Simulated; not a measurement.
The cost of calculations on Sr2MgRu3O10

The system is a periodic cell of composition Sr2MgRu3O10. A run at the r²SCAN level (16 atoms, 6×6×5 k mesh) took 8.0 min, on 1 thread of an Arm Neoverse V2.

Cell: 16 atoms, space group P1, edges of 5.700, 5.831 and 6.763 Å, angles of 79.5°, 89.8° and 73.1°, 13.20 Å³ per atom. Single points with forces, stress, populations and field gradients, run with an electronic-structure code. Settings: a 6×6×5 k mesh; no spin polarisation. Hardware for each run: 1 thread of an Arm Neoverse V2.

Method  Basis        Gap (eV)  Pressure (GPa)  Largest force (eV/Å)  Wall time  Notes
PBE     PAW, 420 eV  none      −2.7            0.404                 4.9 min    also fields on a grid
r²SCAN  PAW, 500 eV  none      −7.1            0.694                 8.0 min

No ratio is drawn from the two times, since the runs differ in settings.

The r²SCAN run was launched with:
    dft run input.yaml --threads 1 --pin off --max-ram 3072MiB --backend cpu --events-out ev --progress --plain --runs-dir out

Times are wall-clock times, each measured once on a host shared with other jobs, which makes it rough. The times of the program are those of a development build of December 2026. The results hold for the settings shown, and need not be converged.
